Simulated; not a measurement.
AlBH4S at 6 levels of theory: results, times and hardware

AlBH4S has 7 atoms, and is taken here as neutral and with spin multiplicity 1. A run at the CCSD(T)/def2-TZVPP level (171 basis functions) needed 20 s, on 2 threads of an Arm Neoverse V1.

Neighbour distances include: Al–S 2.31 Å, B–S 1.94 Å, Al–B 2.51 Å, S–H 1.34 Å. Single points, computed with an electronic-structure code. Settings: def2-TZVPP (171 functions). Hardware for each run: 2 threads of an Arm Neoverse V1.

Method     Energy (hartree)  Correlation energy (hartree)  HOMO–LUMO gap (eV)  Wall time  Notes
PBE-D4     −667.45252        –                             –                   1.8 s
r²SCAN-D4  −667.73162        –                             –                   3.8 s
B3LYP-D4   −667.86095        –                             –                   2.4 s
PBE0-D4    −667.51337        –                             3.43                2.4 s
ωB97M-V    −667.73981        –                             –                   8.5 s
CCSD(T)    −666.82274        −0.43827                      –                   20 s       11 frozen orbitals

On like hardware and at like settings, r²SCAN-D4 took about 2.1 times as long as PBE-D4, ωB97M-V about 4.7 times and CCSD(T) about 11 times.

The CCSD(T) run was launched with:
    dft run in.yaml --threads 2 --pin off --events-out ev --progress --plain --max-ram 4352MiB

Each time is the wall time of a single run on a host shared with other jobs, which makes it rough. The times of the program are those of a development build of December 2026. Unless noted, its times include a search for a lower state from other starts. Results belong to these settings; their convergence is not shown here.
